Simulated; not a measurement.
# C2H6BBe at 2 levels of theory: results, times and hardware

C2H6BBe (SMILES [BeH][C](B)C) has 10 atoms, and is taken here as neutral and with spin multiplicity 2. A run at the r²SCAN-D4/def2-SVP level (81 basis functions) needed 4.2 s, on 1 thread of an Arm Neoverse V1. Every run below took under ten seconds.

Neighbour distances include: C–C 1.49 Å, B–C 1.51 Å, Be–C 1.68 Å, C–H 1.09 Å. Single points, run with an electronic-structure code. Settings: unrestricted. Each run used 1 thread of an Arm Neoverse V1.
- r²SCAN-D4 (def2-SVP, 81 functions; no search from other starts): 4.2 s; energy −119.15342 hartree
- HF (STO-3G, 26 functions): 0.16 s; energy −117.05047 hartree

No ratio is drawn from the two times, since the runs differ in settings.

The r²SCAN-D4/def2-SVP run was launched with `dft run input.yaml --threads 1 --pin off --max-ram 2610MiB --events-out events.jsonl --progress --plain --runs-dir runs`.

Each time is the wall time of a single run on a shared host, where other jobs can slow it. The times of the program are those of a development build of December 2026. Unless noted, its times include a search for a lower state from other starts. The results hold for the settings shown, and need not be converged.
